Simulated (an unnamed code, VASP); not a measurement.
# CuTlO2: results and run times by method

The system is a crystal of composition CuTlO2. A run at the HSE06 level (4 atoms, 6×6×4 k mesh) needed 1.9 min in the unnamed code, on 2 threads of an Intel Xeon Platinum 8488C (Sapphire Rapids).

Cell: 4 atoms, space group P-4m2, edges of 3.675, 3.675 and 4.238 Å, angles of 90°, 14.31 Å³ per atom. Single points with forces and stress, run with the unnamed code. Settings: no spin polarisation. Each one ran with 2 threads of an Intel Xeon Platinum 8488C (Sapphire Rapids).

| Method | Basis | k mesh | Gap (eV) | Pressure (GPa) | Largest force (eV/Å) | Wall time | Notes |
| --- | --- | --- | --- | --- | --- | --- | --- |
| PBE | PAW, 420 eV | 8×8×6 | none | 4.8 | 0.131 | 6.8 s | also bands on a path |
| r²SCAN | PAW, 500 eV | 8×8×6 | none | 0.0 | 0.013 | 11 s | also bands on a path |
| HSE06 | PAW, 420 eV | 6×6×4 | 0.06 | −0.9 | 0.856 | 1.9 min | also bands on a path and fields on a grid |
| PBE0 | PAW, 420 eV | 6×6×4 | 0.60 | −1.2 | 0.892 | 67 s |  |

No ratio to PBE is drawn for r²SCAN, HSE06 or PBE0, since the runs differ in settings.

Starting cell: 4 atoms, space group P-4m2, edges of 3.669, 3.669 and 4.492 Å, angles of 90°, 15.12 Å³ per atom. Relaxations of cell and atoms, computed with VASP 6.6.1. Settings: a 6×6×6 k mesh; no spin polarisation. Hardware for each run: 1 MPI rank on an Intel Xeon.

| Method | Basis | Relaxed volume (Å³/atom) | Gap (eV) |
| --- | --- | --- | --- |
| PBEsol | PAW (Cu, O, Tl_d), 600 eV | 14.21 | none |
| r²SCAN | PAW (Cu, O, Tl_d), 660 eV | 14.34 | none |

Starting cell: 4 atoms, space group P-4m2, edges of 3.675, 3.675 and 4.238 Å, angles of 90°, 14.31 Å³ per atom. Relaxation of cell and atoms, computed with the unnamed code. Further output: fields on a grid. Settings: plane waves to 420 eV with PAW; a 4×4×4 k mesh; no spin polarisation. HSE06 took 4.0 min on 2 threads of an Intel Xeon Platinum 8488C (Sapphire Rapids). Result: relaxed volume 14.68 Å³/atom, gap 0.30 eV.

The HSE06 (single point) run was launched with `dft run input.yaml --threads 2 --pin off --max-ram 2211MiB --backend cpu --events-out ev --progress --plain --runs-dir out`.

Each time is the wall time of a single run on a host shared with other jobs, which makes it rough. The times of the unnamed code are those of a development build of December 2026. Gaps are read on the k mesh, which can miss the band edges. Results belong to these settings; their convergence is not shown here.
